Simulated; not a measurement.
# CNNaSe at 3 levels of theory: results, times and hardware

CNNaSe has 4 atoms, and is taken here as neutral and with spin multiplicity 1. A run at the CCSD(T)/def2-TZVPP level (142 basis functions) finished in 2.3 min, on 1 thread of an AMD EPYC (Zen 3).

Neighbour distances include: Na–Se 2.89 Å, C–Se 1.83 Å, Na–N 2.50 Å, Na–C 2.37 Å. Single points, computed with an electronic-structure code. Each run used 1 thread of an AMD EPYC (Zen 3).

| Method | Basis | Energy (hartree) | Correlation energy (hartree) | HOMO–LUMO gap (eV) | Dipole (D) | Wall time | Notes |
| --- | --- | --- | --- | --- | --- | --- | --- |
| PBE0 | def2-TZVPD (166 functions) | −2656.28855 | – | 4.30 | 7.74 | 24 s | also forces |
| CCSD(T) | def2-TZVPP (142 functions) | −2654.91549 | −0.81723 | – | – | 2.3 min | 12 frozen orbitals |

No ratio is drawn from the two times, since the runs differ in settings.

Another geometry was used too. Neighbour distances include: Na–Se 3.52 Å, C–Se 1.74 Å, Na–N 2.04 Å, Na–C 2.40 Å. Single point, run with an electronic-structure code. Settings: def2-SVP (75 functions); no search from other starts. r²SCAN-D4 took 5.4 s on 1 thread of an AMD EPYC (Zen 3). Result: energy −2656.23016 hartree.

The CCSD(T)/def2-TZVPP run was launched with `dft run input.yaml --threads 1 --pin off --max-ram 2610MiB --events-out events.jsonl --progress --plain --runs-dir runs`.

Each time is the wall time of a single run on a host shared with other jobs, which makes it rough. The times of the program are those of a development build of December 2026. Unless noted, its times include a search for a lower state from other starts. Results belong to these settings; their convergence is not shown here.
